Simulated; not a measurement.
# BaZnCO3F2: results and run times by method

The system is a crystal of composition BaZnCO3F2. A run at the HSE06 level (16 atoms, 6×6×2 k mesh) finished in 2.1 min, on one NVIDIA H100 GPU and 2 threads of an AMD EPYC 7R13 (Zen 3). Every run below took under five minutes.

Cell: 16 atoms, space group P6_3/m, edges of 4.852, 4.852 and 9.812 Å, angles of 90°, 90° and 120°, 12.50 Å³ per atom. Single points with forces, stress and bands on a path, computed with an electronic-structure code. Settings: no spin polarisation. Each run used one NVIDIA H100 GPU and 2 threads of an AMD EPYC 7R13 (Zen 3).

| Method | Basis | k mesh | Gap (eV) | Pressure (GPa) | Largest force (eV/Å) | Wall time | Notes |
| --- | --- | --- | --- | --- | --- | --- | --- |
| PBE | PAW, 420 eV | 6×6×4 | 5.10 | 4.6 | 0.446 | 3.4 s | also fields on a grid |
| r²SCAN | PAW, 500 eV | 6×6×4 | 5.79 | 0.0 | 0.004 | 3.5 s |  |
| HSE06 | PAW, 420 eV | 6×6×2 | 7.15 | 0.4 | 0.484 | 2.1 min |  |
| PBE0 | PAW, 420 eV | 6×6×2 | 7.90 | 0.2 | 0.478 | 3.0 min |  |

No ratio to PBE is drawn for r²SCAN, HSE06 or PBE0, since the runs differ in settings.

Starting cell: 16 atoms, space group P6_3/m, edges of 4.903, 4.903 and 10.123 Å, angles of 90°, 90° and 120°, 13.17 Å³ per atom. Relaxation of cell and atoms, computed with an electronic-structure code. Settings: plane waves to 500 eV with PAW; a 6×6×2 k mesh; no spin polarisation. r²SCAN took 9.8 s on one NVIDIA H100 GPU and 2 threads of an AMD EPYC 7R13 (Zen 3). Result: relaxed volume 12.50 Å³/atom, gap 5.79 eV.

Each time is the wall time of a single run on a host shared with other jobs, which makes it rough. Other jobs may have used the GPU too. The program was a development build of December 2026, and later builds may differ in speed. Gaps are read on the k mesh, which can miss the band edges. Results belong to these settings; their convergence is not shown here.
